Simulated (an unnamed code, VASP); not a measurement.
# Timings for MgCu2SnSe4: PBE and r²SCAN

The system is a crystal of composition MgCu2SnSe4. A run at the r²SCAN level (8 atoms, 6×6×6 k mesh) took 46 s in the unnamed code, on 2 threads of an Arm Neoverse V2.

Cell: 8 atoms, space group I-4, edges of 7.085 Å, angles of 132.1°, 132.1° and 70.1°, 24.01 Å³ per atom. Single points with forces and stress, computed with the unnamed code. Settings: a 6×6×6 k mesh; no spin polarisation. Hardware for each run: 2 threads of an Arm Neoverse V2.
- PBE (plane waves to 420 eV with PAW; also bands on a path): 29 s; gap 0.01 eV, pressure 1.9 GPa, largest force 0.172 eV/Å
- r²SCAN (plane waves to 500 eV with PAW): 46 s; gap 0.27 eV, pressure 0.0 GPa, largest force 0.003 eV/Å

No ratio is drawn from the two times, since the runs differ in settings.

Starting cell: 8 atoms, space group I-4, edges of 7.039 Å, angles of 132°, 132° and 70.2°, 23.58 Å³ per atom. Relaxation of cell and atoms, run with VASP 6.6.1. Settings: plane waves to 660 eV with PAW (Cu, Mg, Se, Sn_d); a 6×6×6 k mesh; no spin polarisation; r²SCAN+rVV10. Result: relaxed volume 23.71 Å³/atom, gap 0.28 eV.

The r²SCAN run was launched with `dft run input.yaml --threads 2 --pin off --max-ram 3686MiB --backend cpu --events-out ev --progress --plain --runs-dir out`.

Each time is the wall time of a single run on a shared host, where other jobs can slow it. The unnamed code was a development build of December 2026, and later builds may differ in speed. Gaps are read on the k mesh, which can miss the band edges. Results belong to these settings; their convergence is not shown here.
